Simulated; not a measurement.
# Timings for SiNH4Te: PBE, CCSD(T) and more

SiNH4Te has 7 atoms, and is taken here with a charge of +1 and with spin multiplicity 1. A run at the CCSD(T)/def2-TZVPP level (179 basis functions) needed 48 s, on 2 threads of an Arm Neoverse V2. Every run below took under a minute.

Neighbour distances include: Si–Te 2.56 Å, N–Te 2.04 Å, Si–N 1.70 Å, Te–H 1.67 Å. Single points, run with an electronic-structure code. Settings: def2-TZVPP (179 functions); core potential. Hardware for each run: 2 threads of an Arm Neoverse V2.

| Method | Energy (hartree) | Correlation energy (hartree) | HOMO–LUMO gap (eV) | Wall time | Notes |
| --- | --- | --- | --- | --- | --- |
| PBE-D4 | −614.20488 | – | – | 1.8 s |  |
| r²SCAN-D4 | −614.46977 | – | – | 3.5 s |  |
| B3LYP-D4 | −614.54127 | – | – | 2.2 s |  |
| PBE0-D4 | −614.24889 | – | 5.83 | 2.1 s |  |
| ωB97M-V | −614.34333 | – | – | 8.0 s |  |
| CCSD(T) | −613.28675 | −0.81228 | – | 48 s | 10 frozen orbitals |

On like hardware and at like settings, r²SCAN-D4 took about 2.0 times as long as PBE-D4, ωB97M-V about 4.6 times and CCSD(T) about 27 times.

The CCSD(T) run was launched with `dft run in.yaml --threads 2 --pin off --events-out ev --progress --plain --max-ram 4352MiB`.

Times are wall-clock times, each measured once on a shared host, where other jobs can slow it. The program was a development build of December 2026, and later builds may differ in speed. Unless noted, its times include a search for a lower state from other starts. The results hold for the settings shown, and need not be converged.
